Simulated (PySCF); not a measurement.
# C14H12O2 at 3 levels of theory: results, times and hardware

C14H12O2 (SMILES Oc1ccc(C=Cc2cccc(O)c2)cc1) has 28 atoms, and is taken here as neutral and with spin multiplicity 1. An NMR calculation at the B3LYP/pcSseg-1 level (332 basis functions) finished in 4.8 min in PySCF, on 1 thread of an AMD EPYC 9R14 (Zen 4). Every run below took under five minutes.

Neighbour distances: C–O 1.36 Å, C–C 1.34 to 1.45 Å, O–H 0.96 Å, C–H 1.08 Å. NMR calculations, computed with PySCF 2.14.0 (with in-house routines). Settings: pcSseg-1 (332 functions); density fitting. Hardware for each run: 1 thread of an AMD EPYC 9R14 (Zen 4).
- PBE: 3.8 min; mean C shielding 51.3 ppm, mean H shielding 25.03 ppm, HOMO–LUMO gap 2.71 eV
- B3LYP: 4.8 min; mean C shielding 47.6 ppm, mean H shielding 25.20 ppm, HOMO–LUMO gap 3.97 eV
- PBE0: 4.4 min; mean C shielding 53.4 ppm, mean H shielding 24.95 ppm, HOMO–LUMO gap 4.30 eV

No ratio to PBE is drawn for B3LYP or PBE0, because of possibly different loads on the hosts. A busy host probably lengthened the runs of PBE, B3LYP and PBE0.

Each time is the wall time of a single run on a shared host, where other jobs can slow it. Results belong to these settings; their convergence is not shown here.
